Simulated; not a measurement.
C4H4Se at 2 levels of theory: results, times and hardware

C4H4Se has 9 atoms, and is taken here with a charge of −1 and with spin multiplicity 2. A run at the ωB97/def2-mTZVPP level (132 basis functions) took 5.0 s, on 4 threads of an Arm Neoverse V1.

Neighbour distances: C–Se 1.85 Å, C–C 1.36 to 1.42 Å, C–H 1.08 Å. Single points with forces, run with an electronic-structure code. Settings: def2-mTZVPP (132 functions). Each one ran with 4 threads of an Arm Neoverse V1.

Method  Energy (hartree)  Wall time  Notes
BLYP    −2556.31906       4.7 s      unrestricted
ωB97    −2556.46440       5.0 s      restricted open-shell; no search from other starts

No ratio is drawn from the two times, since the runs differ in settings.

The ωB97 run was launched with:
    dft run in.yaml --threads 4 --pin off --events-out ev --progress --plain --max-ram 10444MiB

Times are wall-clock times, each measured once on a shared host, where other jobs can slow it. The program was a development build of December 2026, and later builds may differ in speed. Unless noted, its times include a search for a lower state from other starts. Results belong to these settings; their convergence is not shown here.
